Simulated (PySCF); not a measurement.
Timings for C6H10O2: PW91 and CAM-B3LYP

C6H10O2 (SMILES COC1C2CCOC21) has 18 atoms, and is taken here as neutral and with spin multiplicity 1. An NMR calculation at the CAM-B3LYP/pcSseg-1 level (186 basis functions) needed 37 s in PySCF, on 1 thread of an Arm Neoverse V1. Every run below took under a minute.

Neighbour distances: C–O 1.39 to 1.42 Å, C–C 1.51 to 1.54 Å, C–H 1.08 to 1.10 Å. NMR calculations, run with PySCF 2.14.0 (with in-house routines). Settings: density fitting. Each run used 1 thread of an Arm Neoverse V1.

Method     Basis                     Mean C shielding (ppm)  Mean H shielding (ppm)  HOMO–LUMO gap (eV)  Wall time  Notes
PW91       cc-pVDZ (162 functions)   141.1                   28.57                   5.64                33 s
CAM-B3LYP  pcSseg-1 (186 functions)  132.1                   28.57                   10.45               37 s       continuum solvent, acetone

No cost ratio is given, since the runs differ in settings.

Times are wall-clock times, each measured once on a host shared with other jobs, which makes it rough. The results hold for the settings shown, and need not be converged.
